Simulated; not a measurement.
# What HF and r²SCAN cost for C2H8SiSn

C2H8SiSn has 12 atoms, and is taken here as neutral and with spin multiplicity 1. A run at the r²SCAN-D4/def2-SVP level (112 basis functions) finished in 2.1 s, on 2 threads of an Arm Neoverse V2.

Neighbour distances include: Si–C 1.89 Å, C–C 1.34 Å, Sn–H 1.79 to 1.80 Å, Si–H 1.46 to 1.47 Å. No bond of normal length joins C2H6Si and SnH2, which come within 2.73 Å. Single points, computed with an electronic-structure code. Hardware for each run: 2 threads of an Arm Neoverse V2.
- r²SCAN-D4 (def2-SVP, 112 functions; no search from other starts; core potential): 2.1 s; energy −584.59402 hartree
- HF (STO-3G, 54 functions): 0.46 s; energy −6328.25008 hartree

No cost ratio is given, since the runs differ in settings.

The r²SCAN-D4/def2-SVP run was launched with `dft run input.yaml --threads 2 --pin off --max-ram 4350MiB --events-out events.jsonl --progress --plain --runs-dir runs`.

Each time is the wall time of a single run on a shared host, where other jobs can slow it. The times of the program are those of a development build of December 2026. Unless noted, its times include a search for a lower state from other starts. The results hold for the settings shown, and need not be converged.
